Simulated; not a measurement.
# How long does r²SCAN take for ZnGeSi2H2?

ZnGeSi2H2 has 6 atoms, and is taken here as neutral and with spin multiplicity 1. A run at the r²SCAN-D4/def2-SVP level (109 basis functions) needed 3.3 s, on 2 threads of an Arm Neoverse V2. Every run below took under ten seconds.

Neighbour distances include: Zn–Ge 2.35 Å, Ge–Si 2.45 Å, Si–Si 2.26 Å, Ge–H 1.68 Å. Single points, run with an electronic-structure code. Each one ran with 2 threads of an Arm Neoverse V2.

| Method | Basis | Energy (hartree) | HOMO–LUMO gap (eV) | Wall time | Notes |
| --- | --- | --- | --- | --- | --- |
| r²SCAN-D4 | def2-SVP (109 functions) | −4435.69645 | 0.94 | 3.3 s | no search from other starts |
| HF | STO-3G (56 functions) | −4381.22134 | – | 2.4 s |  |

No cost ratio is given, since the runs differ in settings.

The r²SCAN-D4/def2-SVP run was launched with `dft run input.yaml --threads 2 --pin off --max-ram 4350MiB --events-out events.jsonl --progress --plain --runs-dir runs`.

Each time is the wall time of a single run on a shared host, where other jobs can slow it. The times of the program are those of a development build of December 2026. Unless noted, its times include a search for a lower state from other starts. The results hold for the settings shown, and need not be converged.
